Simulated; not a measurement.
# ReO3 at 11 levels of theory: results, times and hardware

ReO3 has 4 atoms, and is taken here with a charge of +1 and with spin multiplicity 1. A run at the CCSD(T)/def2-TZVPP level (149 basis functions) finished in 21 s, on 4 threads of an AMD EPYC 9B14, building on an earlier run. Every run below took under a minute.

Neighbour distances: Re–O 1.65 to 1.87 Å, O–O 1.43 Å. Single points, run with an electronic-structure code. Settings: no search from other starts; core potential; started from an earlier run. Hardware for each run: 4 threads of an AMD EPYC 9B14.

| Method | Basis | Energy (hartree) | Correlation energy (hartree) | HOMO–LUMO gap (eV) | Wall time | Notes |
| --- | --- | --- | --- | --- | --- | --- |
| LDA | def2-TZVP (133 functions) | −301.95239 | – | 0.29 | 0.45 s |  |
| PBE-D4 | def2-TZVP (133 functions) | −303.48735 | – | 0.44 | 0.55 s |  |
| B97M-V | def2-TZVP (133 functions) | −303.56104 | – | 1.02 | 1.9 s |  |
| r²SCAN-D4 | def2-TZVP (133 functions) | −303.57446 | – | 0.92 | 1.1 s |  |
| HF | def2-TZVP (133 functions) | −301.71307 | – | 10.55 | 0.75 s |  |
| PBE0-D4 | def2-TZVP (133 functions) | −303.37528 | – | 2.99 | 0.85 s |  |
| ωB97M-V | def2-TZVP (133 functions) | −303.46630 | – | 7.68 | 3.2 s |  |
| PBE-QIDH | def2-TZVP (133 functions) | −303.19603 | – | – | 3.5 s | 3 frozen orbitals; also forces |
| MP2 | def2-TZVP (133 functions) | −302.88606 | −1.17298 | – | 1.1 s | 3 frozen orbitals |
| RPA@PBE | def2-TZVP (133 functions) | −303.26615 | −1.64543 | – | 2.5 s | 3 frozen orbitals |
| CCSD(T) | def2-TZVPP (149 functions) | −302.98497 | −1.26211 | – | 21 s | 3 frozen orbitals |

No ratio to PBE-D4/def2-TZVP is drawn for the higher levels, because of different settings or a start from an earlier run. The T1 diagnostic reaches 0.047, so coupled cluster is less dependable here than usual.

The CCSD(T)/def2-TZVPP run was launched with `dft run in.yaml --threads 4 --pin off --events-out ev --progress --plain --max-ram 3916MiB`.

Each time is the wall time of a single run on a host shared with other jobs, which makes it rough. The program was a development build of December 2026, and later builds may differ in speed. Results belong to these settings; their convergence is not shown here.
